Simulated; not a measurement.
# How long does r²SCAN take for BiTeBr?

The system is a crystal of composition BiTeBr. A relaxation of cell and atoms at the r²SCAN+rVV10 level (6 atoms, 6×6×4 k mesh) took 68 s, on 2 threads of an Arm Neoverse V1. Every run below took under five minutes.

Starting cell: 6 atoms, space group P6_3/mmc, edges of 5.152, 5.152 and 7.342 Å, angles of 90°, 90° and 120°, 28.12 Å³ per atom. Relaxation of cell and atoms, run with an electronic-structure code. Settings: plane waves to 500 eV with PAW; a 6×6×4 k mesh; no spin polarisation. r²SCAN+rVV10 took 68 s on 2 threads of an Arm Neoverse V1. Result: relaxed volume 28.87 Å³/atom, no gap.

Starting cell: 6 atoms, space group P6_3/mmc, edges of 4.779, 4.779 and 11.071 Å, angles of 90°, 90° and 120°, 36.50 Å³ per atom. Relaxation of cell and atoms, computed with an electronic-structure code. Further output: fields on a grid. Settings: plane waves to 420 eV with PAW; a 6×6×2 k mesh; no spin polarisation. PBEsol took 38 s on 2 threads of an Arm Neoverse V2. Result: relaxed volume 28.12 Å³/atom, no gap.

The r²SCAN+rVV10 run was launched with `dft run input.yaml --threads 2 --pin off --max-ram 2211MiB --backend cpu --events-out ev --progress --plain --runs-dir out`.

Each time is the wall time of a single run on a host shared with other jobs, which makes it rough. The program was a development build of December 2026, and later builds may differ in speed. Results belong to these settings; their convergence is not shown here.
